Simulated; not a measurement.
# What PBE and HSE06 cost for CdTe

The system is a crystal of composition CdTe. A run at the HSE06 level (2 atoms, 6×6×6 k mesh) took 15 min, on 1 thread of an Arm Neoverse V1.

Cell: 2 atoms, space group F-43m, edges of 4.682 Å, angles of 120°, 120° and 89.9°, 36.26 Å³ per atom. Single points, computed with an electronic-structure code. Settings: no spin polarisation. Hardware for each run: 1 thread of an Arm Neoverse V1.

| Method | Basis | k mesh | Gap (eV) | Pressure (GPa) | Wall time | Notes |
| --- | --- | --- | --- | --- | --- | --- |
| PBE | PAW, 420 eV | 10×10×10 | 0.58 | – | 16 s | started from an earlier run; also analysis of states |
| r²SCAN | PAW, 500 eV | 10×10×10 | 1.07 | −1.1 | 32 s | also forces and stress |
| HSE06 | PAW, 420 eV | 6×6×6 | 1.42 | −1.0 | 15 min | also forces, stress, bands on a path, DOS, populations and fields on a grid |

No ratio to PBE is drawn for r²SCAN or HSE06, since the runs differ in settings.

The HSE06 run was launched with `dft run input.yaml --threads 1 --pin off --max-ram 2560MiB --backend cpu --events-out ev --progress --plain --runs-dir out`.

Each time is the wall time of a single run on a host shared with other jobs, which makes it rough. The times of the program are those of a development build of December 2026. Gaps are read on the k mesh, which can miss the band edges. Results belong to these settings; their convergence is not shown here.
